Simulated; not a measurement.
# C3H2F6 at 8 levels of theory: results, times and hardware

C3H2F6 has 11 atoms, and is taken here with a charge of +1 and with spin multiplicity 2. A run at the CCSD(T)/def2-TZVPP level (307 basis functions) took 2.1 min, on one NVIDIA H100 GPU and 2 threads of an AMD EPYC 7R13 (Zen 3).

Neighbour distances: C–F 1.34 to 1.35 Å, C–C 1.53 Å, C–H 1.09 Å. Single points, run with an electronic-structure code. Settings: unrestricted. Hardware for each run: one NVIDIA H100 GPU and 2 threads of an AMD EPYC 7R13 (Zen 3).

| Method | Basis | Energy (hartree) | Correlation energy (hartree) | Wall time | Notes |
| --- | --- | --- | --- | --- | --- |
| PBE-D4 | def2-TZVPP (307 functions) | −713.77663 | – | 11 s |  |
| r²SCAN-D4 | def2-TZVPP (307 functions) | −714.15756 | – | 14 s |  |
| B3LYP-D4 | def2-TZVPP (307 functions) | −714.44746 | – | 10 s |  |
| PBE0-D4 | def2-TZVPP (307 functions) | −713.74664 | – | 9.0 s |  |
| ωB97M-V | def2-TZVPP (307 functions) | −714.25546 | – | 15 s |  |
| B2PLYP | def2-TZVPP (307 functions) | −714.01937 | – | 12 s | 9 frozen orbitals |
| MP2 | def2-QZVPP (573 functions) | −713.40370 | −2.15414 | 14 s | 9 frozen orbitals |
| CCSD(T) | def2-TZVPP (307 functions) | −713.27927 | −2.06042 | 2.1 min | 9 frozen orbitals |

No ratio to PBE-D4/def2-TZVPP is drawn for the higher levels, because of different settings or searches for a lower state.

The CCSD(T)/def2-TZVPP run was launched with `dft run in.yaml --threads 2 --pin off --events-out ev --progress --plain --max-ram 32768MiB --backend cuda --devices 0, --max-vram 18GiB`.

Times are wall-clock times, each measured once on a host shared with other jobs, which makes it rough. Other jobs may have used the GPU too. The times of the program are those of a development build of December 2026. Unless noted, its times include a search for a lower state from other starts. Results belong to these settings; their convergence is not shown here.
